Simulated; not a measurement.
# Timings for Ta23O59F: PBEsol, HSE06 and more

The system is a supercell of composition Ta23O59F with a charge of −4 per cell. A run at the HSE06 level (83 atoms, 1×1×1 k mesh) finished in 21 s, on one NVIDIA H100 GPU and 4 threads of an AMD EPYC 7R13 (Zen 3), building on an earlier run. Every run below took under a minute.

Cell: 83 atoms, edges of 13.272, 13.272 and 10.709 Å, angles of 90°, 90° and 50.9°, 17.63 Å³ per atom. Single points with forces, computed with an electronic-structure code. Settings: a 1×1×1 k mesh; no spin polarisation. Hardware for each run: one NVIDIA H100 GPU and 4 threads of an AMD EPYC 7R13 (Zen 3).

| Method | Basis | Gap (eV) | Largest force (eV/Å) | Wall time | Notes |
| --- | --- | --- | --- | --- | --- |
| PBEsol | PAW (an earlier set), 420 eV | 3.21 | 0.022 | 4.7 s | started from an earlier run |
| r²SCAN | PAW (an earlier set), 500 eV | 3.71 | 0.390 | 6.3 s |  |
| HSE06 | PAW (an earlier set), 420 eV | 4.74 | 0.776 | 21 s | started from an earlier run; also populations and analysis of states |

No ratio to PBEsol is drawn for r²SCAN or HSE06, since the runs differ in settings. From PBEsol to HSE06 the gap goes from 3.21 to 4.74 eV.

Times are wall-clock times, each measured once on a shared host, where other jobs can slow it. Other jobs may have used the GPU too. The program was a development build of December 2026, and later builds may differ in speed. Gaps lie between the cell's highest filled and lowest empty level on the k mesh. Results belong to these settings; their convergence is not shown here.
